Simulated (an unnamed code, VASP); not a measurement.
# How long does r²SCAN take for CaTlI3?

The system is a crystal of composition CaTlI3. A relaxation of cell and atoms at the r²SCAN+rVV10 level (10 atoms, 4×4×4 k mesh) took 4.1 min in the unnamed code, on 4 threads of an Intel Xeon at 2.7 GHz.

Starting cell: 10 atoms, space group R3c, edges of 8.492 Å, angles of 58.4°, 41.76 Å³ per atom. Relaxation of cell and atoms, run with the unnamed code. Settings: plane waves to 500 eV with PAW; a 4×4×4 k mesh; no spin polarisation. r²SCAN+rVV10 took 4.1 min on 4 threads of an Intel Xeon at 2.7 GHz. Result: relaxed volume 42.49 Å³/atom, gap 3.88 eV.

The cell is the same as at the start above. Single point with forces and stress, computed with VASP 6.6.1. Settings: plane waves to 500 eV with PAW (Ca_sv, I, Tl_d); a 4×4×4 k mesh; no spin polarisation; PBEsol with 1 MPI rank on an AMD EPYC (Zen 5). Result: gap 3.56 eV, pressure 0.0 GPa, largest force 0.007 eV/Å.

The r²SCAN+rVV10 run was launched with `dft run input.yaml --threads 4 --pin off --max-ram 4608MiB --backend cpu --events-out ev --progress --plain --runs-dir out`.

Times are wall-clock times, each measured once on a host shared with other jobs, which makes it rough. The unnamed code was a development build of December 2026, and later builds may differ in speed. Gaps are read on the k mesh, which can miss the band edges. The results hold for the settings shown, and need not be converged.
